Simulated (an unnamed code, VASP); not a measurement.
# The cost of calculations on Cs2LiYCl6

The system is a crystal of composition Cs2LiYCl6.

Starting cell: 10 atoms, space group Fm-3m, edges of 7.515 Å, angles of 60°, 30.01 Å³ per atom. Relaxations of cell and atoms, run with the unnamed code. Settings: a 4×4×4 k mesh; no spin polarisation. Hardware for each run: 8 threads of an Arm Neoverse V2.
- PBE (plane waves to 420 eV with PAW; also fields on a grid): 5.7 s; relaxed volume 29.96 Å³/atom, gap 4.94 eV
- PBEsol (plane waves to 420 eV with PAW; also fields on a grid): 7.1 s; relaxed volume 27.84 Å³/atom, gap 4.84 eV
- r²SCAN (plane waves to 500 eV with PAW): 13 s; relaxed volume 28.89 Å³/atom, gap 5.46 eV

No ratio to PBE is drawn for r²SCAN, since the runs differ in settings.

Another cell: 10 atoms, space group Fm-3m, edges of 7.406 Å, angles of 60°, 28.72 Å³ per atom. Single point with forces, stress and fields on a grid, run with VASP 6.6.1. Settings: plane waves to 650 eV with PAW (Cl, Cs_sv, Li_sv, Y_sv); a 2×2×2 k mesh; no spin polarisation; PBE0 (PRECFOCK = Fast). Result: gap 7.17 eV, pressure 0.4 GPa, largest force 0.018 eV/Å.

PBE0 includes a first step with PBE.

Each step of the PBE0 run was launched with `mpirun -np 1 vasp_std > vasp.out`.

Times are wall-clock times, each measured once on a host shared with other jobs, which makes it rough. The times of the unnamed code are those of a development build of December 2026. Gaps are read on the k mesh, which can miss the band edges. Results belong to these settings; their convergence is not shown here.
